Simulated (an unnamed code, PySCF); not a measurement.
# How long does CCSD(T) take for GaBrCl2?

GaBrCl2 has 4 atoms, and is taken here as neutral and with spin multiplicity 1. A run at the CCSD(T)/def2-TZVPP level (180 basis functions) finished in 61 s in the unnamed code, on 4 threads of an Arm Neoverse V2, building on an earlier run.

Neighbour distances: Ga–Br 2.28 Å, Ga–Cl 2.14 Å. Single points, computed with the unnamed code. Settings: no search from other starts. Each one ran with 4 threads of an Arm Neoverse V2.

| Method | Basis | Energy (hartree) | Correlation energy (hartree) | HOMO–LUMO gap (eV) | Wall time | Notes |
| --- | --- | --- | --- | --- | --- | --- |
| LDA | def2-TZVP (170 functions) | −5410.05595 | – | 4.37 | 0.90 s | started from an earlier run |
| PBE-D4 | def2-TZVP (170 functions) | −5418.56051 | – | 4.52 | 1.4 s | started from an earlier run |
| r²SCAN-D4 | def2-TZVP (170 functions) | −5419.52789 | – | 5.12 | 3.9 s | started from an earlier run |
| HF | STO-3G (54 functions) | −5354.91049 | – | 12.77 | 0.25 s |  |
| LC-ωPBE | def2-TZVP (170 functions) | −5418.74747 | – | 11.77 | 2.2 s | started from an earlier run |
| PBE0-D4 | def2-TZVP (170 functions) | −5418.76329 | – | 6.76 | 2.9 s | started from an earlier run |
| r²SCANh-D4 | def2-TZVP (170 functions) | −5419.51430 | – | 5.93 | 5.5 s | started from an earlier run |
| B2PLYP | def2-TZVP (170 functions) | −5418.60382 | – | – | 10 s | 28 frozen orbitals; started from an earlier run; also forces |
| MP2 | def2-TZVP (170 functions) | −5415.72721 | −0.84947 | – | 2.3 s | 28 frozen orbitals; started from an earlier run |
| RPA@PBE | def2-TZVP (170 functions) | −5416.12183 | −1.31405 | – | 3.1 s | 28 frozen orbitals; started from an earlier run |
| CCSD(T) | def2-TZVPP (180 functions) | −5415.79827 | −0.92048 | – | 61 s | 28 frozen orbitals; started from an earlier run |

No ratio to PBE-D4/def2-TZVP is drawn for the higher levels, because of different settings or a start from an earlier run.

Another geometry was used too. Neighbour distances: Ga–Br 2.25 Å, Ga–Cl 2.11 Å. Single points, computed with PySCF 2.14.0.

| Method | Basis | Energy (hartree) | HOMO–LUMO gap (eV) | Dipole (D) | Notes |
| --- | --- | --- | --- | --- | --- |
| PBE | aug-cc-pVDZ (126 functions) | −5418.47562 | 4.60 | 0.38 | also forces |
| r²SCAN | 3-21G (70 functions) | −5392.99864 | 5.21 | 0.94 | also forces |
| HF | 3-21G (70 functions) | −5388.66622 | 13.01 | 0.90 | also forces |
| TPSSh | 3-21G (70 functions) | −5393.17362 | 5.76 | 0.89 | also forces |
| G₀W₀@B3LYP | pc-0 (70 functions) | – | 10.95 | – |  |

At the same numerical settings on the same kind of machine, TPSSh/3-21G took about as long as r²SCAN/3-21G. No ratio to r²SCAN/3-21G is drawn for G₀W₀@B3LYP/pc-0, since the runs differ in hardware and settings. The GW gap is that between quasiparticle levels.

The CCSD(T)/def2-TZVPP run was launched with `dft run in.yaml --threads 4 --pin off --events-out ev --progress --plain --max-ram 3916MiB`.

Each time is the wall time of a single run on a host shared with other jobs, which makes it rough. The times of the unnamed code are those of a development build of December 2026. The results hold for the settings shown, and need not be converged.
